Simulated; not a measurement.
# InO2 at 11 levels of theory: results, times and hardware

InO2 has 3 atoms, and is taken here with a charge of +1 and with spin multiplicity 3, which need not be its ground state. A run at the CCSDT(Q)/def2-SVP level (54 basis functions) finished in 2.0 min, on 1 thread of an Arm Neoverse V2. Every run below took under five minutes.

Neighbour distances: In–O 1.86 Å. Single points, run with an electronic-structure code. Settings: core potential.

| Method | Basis | Energy (hartree) | Correlation energy (hartree) | Wall time | Hardware | Notes |
| --- | --- | --- | --- | --- | --- | --- |
| PBE | def2-SVP (54 functions) | −339.81929 | – | 11 s | 1 thread, Arm Neoverse V2 | unrestricted |
| r²SCAN | def2-SVP (54 functions) | −339.96314 | – | 23 s | 1 thread, Arm Neoverse V2 | unrestricted; also forces |
| HF | def2-SVP (54 functions) | −338.39398 | – | 2.2 s | 1 thread, Arm Neoverse V2 | unrestricted |
| B3LYP | def2-SVP (54 functions) | −340.02405 | – | 7.5 s | 1 thread, Arm Neoverse V2 | unrestricted |
| BHLYP | def2-SVP (54 functions) | −339.81766 | – | 7.0 s | 1 thread, Arm Neoverse V2 | unrestricted |
| r²SCAN0 | def2-SVP (54 functions) | −339.90148 | – | 14 s | 1 thread, Arm Neoverse V2 | unrestricted |
| B2PLYP | def2-SVP (54 functions) | −339.55673 | – | 9.0 s | 1 thread, Arm Neoverse V2 | 11 frozen orbitals; unrestricted |
| RPA@PBE | def2-SVP (54 functions) | −338.89861 | −0.70537 | 15 s | 1 thread, Arm Neoverse V2 | 11 frozen orbitals; unrestricted |
| CCSD(T) | def2-SVP (54 functions) | −338.74608 | −0.35211 | 22 s | 1 thread, Arm Neoverse V2 | 11 frozen orbitals; unrestricted; also forces |
| CCSD(T) | def2-TZVPP (112 functions) | −339.06322 | −0.46016 | 8.5 s | 1 × NVIDIA H100 + 2 threads, AMD EPYC 7R13 (Zen 3) | 11 frozen orbitals; restricted open-shell |
| BCCD(T) | def2-SVP (54 functions) | −338.74616 | −0.35218 | 15 s | 1 thread, Arm Neoverse V2 | 11 frozen orbitals; unrestricted |
| CCSDT(Q) | def2-SVP (54 functions) | −338.75007 | −0.35608 | 2.0 min | 1 thread, Arm Neoverse V2 | 11 frozen orbitals; unrestricted |

No ratio to PBE/def2-SVP is drawn for the higher levels, because of different hardware or settings or searches for a lower state. CCSDT(Q)/def2-SVP lies 3.99 millihartree below CCSD(T)/def2-SVP.

The CCSDT(Q)/def2-SVP run was launched with `dft run in.yaml --threads 1 --pin off --events-out ev --progress --plain --max-ram 2393MiB`.

Each time is the wall time of a single run on a shared host, where other jobs can slow it. Other jobs may have used the GPU too. The program was a development build of December 2026, and later builds may differ in speed. Unless noted, its times include a search for a lower state from other starts. The results hold for the settings shown, and need not be converged.
